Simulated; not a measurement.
# What HF and r²SCAN cost for C5H8OSi2

C5H8OSi2 (SMILES O=CC1=CC([SiH3])=C[SiH2]1) has 16 atoms, and is taken here as neutral and with spin multiplicity 1. A run at the r²SCAN-D4/def2-SVP level (160 basis functions) took 7.5 s, on 2 threads of an Intel Xeon at 2.5 GHz (Skylake/Cascade Lake).

Neighbour distances include: Si–C 1.89 Å, C–O 1.21 Å, C–C 1.35 to 1.45 Å, Si–H 1.46 Å. Single points, run with an electronic-structure code. Hardware for each run: 2 threads of an Intel Xeon at 2.5 GHz (Skylake/Cascade Lake).
- r²SCAN-D4 (def2-SVP, 160 functions; no search from other starts): 7.5 s; energy −848.91432 hartree, HOMO–LUMO gap 2.51 eV
- HF (STO-3G, 56 functions): 1.4 s; energy −836.67110 hartree

No cost ratio is given, since the runs differ in settings.

The r²SCAN-D4/def2-SVP run was launched with `dft run input.yaml --threads 2 --pin off --max-ram 5220MiB --events-out events.jsonl --progress --plain --runs-dir runs`.

Times are wall-clock times, each measured once on a host shared with other jobs, which makes it rough. The program was a development build of December 2026, and later builds may differ in speed. Unless noted, its times include a search for a lower state from other starts. The results hold for the settings shown, and need not be converged.
